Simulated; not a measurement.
# How long does CCSD(T) take for BePH2?

BePH2 (SMILES [Be][PH2]) has 4 atoms, and is taken here as neutral and with spin multiplicity 2. A run at the CCSD(T)/def2-TZVPP level (89 basis functions) took 14 s, on 1 thread of an Intel Xeon at 2.5 GHz (Skylake/Cascade Lake).

Neighbour distances: Be–P 2.09 Å, P–H 1.43 Å. Single points, run with an electronic-structure code. Settings: unrestricted. Each one ran with 1 thread of an Intel Xeon at 2.5 GHz (Skylake/Cascade Lake).

| Method | Basis | Energy (hartree) | Correlation energy (hartree) | Dipole (D) | Wall time | Notes |
| --- | --- | --- | --- | --- | --- | --- |
| PBE0 | def2-TZVPD (83 functions) | −357.08674 | – | 0.67 | 5.7 s | also forces |
| CCSD(T) | def2-TZVPP (89 functions) | −356.75270 | −0.24876 | – | 14 s | 5 frozen orbitals |

No ratio is drawn from the two times, since the runs differ in settings.

Another geometry was used too. Neighbour distances: Be–P 2.06 Å, P–H 1.37 Å. Single point, computed with an electronic-structure code. Settings: def2-SVP (37 functions); unrestricted; no search from other starts. r²SCAN-D4 took 2.0 s on 1 thread of an Intel Xeon at 2.5 GHz (Skylake/Cascade Lake). Result: energy −357.06819 hartree.

The CCSD(T)/def2-TZVPP run was launched with `dft run input.yaml --threads 1 --pin off --max-ram 2610MiB --events-out events.jsonl --progress --plain --runs-dir runs`.

Times are wall-clock times, each measured once on a shared host, where other jobs can slow it. The times of the program are those of a development build of December 2026. Unless noted, its times include a search for a lower state from other starts. Results belong to these settings; their convergence is not shown here.
